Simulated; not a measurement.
# VSi47C48: results and run times by method

The system is a supercell of composition VSi47C48 with a charge of +2 per cell. A run at the HSE06 level (96 atoms, 1×1×1 shifted k mesh) took 32 s, on one NVIDIA GB200 GPU and 8 threads of an Arm Neoverse V2.

Cell: 96 atoms, edges of 9.234, 10.663 and 10.076 Å, angles of 90°, 10.33 Å³ per atom. Single point with forces, populations and analysis of states, computed with an electronic-structure code. Settings: plane waves to 420 eV with PAW; a 1×1×1 shifted k mesh; spin-polarised; symmetry off. HSE06 took 32 s on one NVIDIA GB200 GPU and 8 threads of an Arm Neoverse V2. Result: largest force 0.141 eV/Å.

At one k point in this cell, the results of HSE06 may be off.

Starting cell: 96 atoms, edges of 9.234, 10.663 and 10.076 Å, angles of 90°, 10.33 Å³ per atom. Its atoms' positions may differ from those above. Relaxation of the atoms, computed with an electronic-structure code. Further output: populations. Settings: plane waves to 420 eV with PAW; a 1×1×1 shifted k mesh; spin-polarised; symmetry off. PBEsol took 4.5 s on one NVIDIA GB200 GPU and 8 threads of an Arm Neoverse V2. Result: gap 0.05 eV, net moment 0.83 μB.

The HSE06 run was launched with `dft run in.yaml --threads 8 --pin off --max-ram 118750MiB --runs-dir r --events-out ev --progress --plain --backend cuda --devices 0, --max-vram 170GiB`.

Each time is the wall time of a single run on a host shared with other jobs, which makes it rough. Other jobs may have used the GPU too. The program was a development build of December 2026, and later builds may differ in speed. With spin, its times can include a search for a lower state. Gaps lie between the cell's highest filled and lowest empty level on the k mesh. Results belong to these settings; their convergence is not shown here.
